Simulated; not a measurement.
# The cost of calculations on C4H9N3Si

C4H9N3Si (SMILES C[SiH2]c1ncnn1C) has 17 atoms, and is taken here as neutral and with spin multiplicity 1. A run at the r²SCAN-D4/def2-SVP level (161 basis functions) took 2.4 s, on 4 threads of an Arm Neoverse V1. Every run below took under ten seconds.

Neighbour distances include: Si–C 1.87 to 1.89 Å, N–N 1.34 Å, C–N 1.31 to 1.43 Å, Si–H 1.47 Å. Single points, run with an electronic-structure code. Each run used 4 threads of an Arm Neoverse V1.
- r²SCAN-D4 (def2-SVP, 161 functions; no search from other starts): 2.4 s; energy −611.05215 hartree
- HF (STO-3G, 53 functions): 0.24 s; energy −601.70245 hartree

No cost ratio is given, since the runs differ in settings.

The r²SCAN-D4/def2-SVP run was launched with `dft run input.yaml --threads 4 --pin off --max-ram 7830MiB --events-out events.jsonl --progress --plain --runs-dir runs`.

Times are wall-clock times, each measured once on a host shared with other jobs, which makes it rough. The times of the program are those of a development build of December 2026. Unless noted, its times include a search for a lower state from other starts. The results hold for the settings shown, and need not be converged.
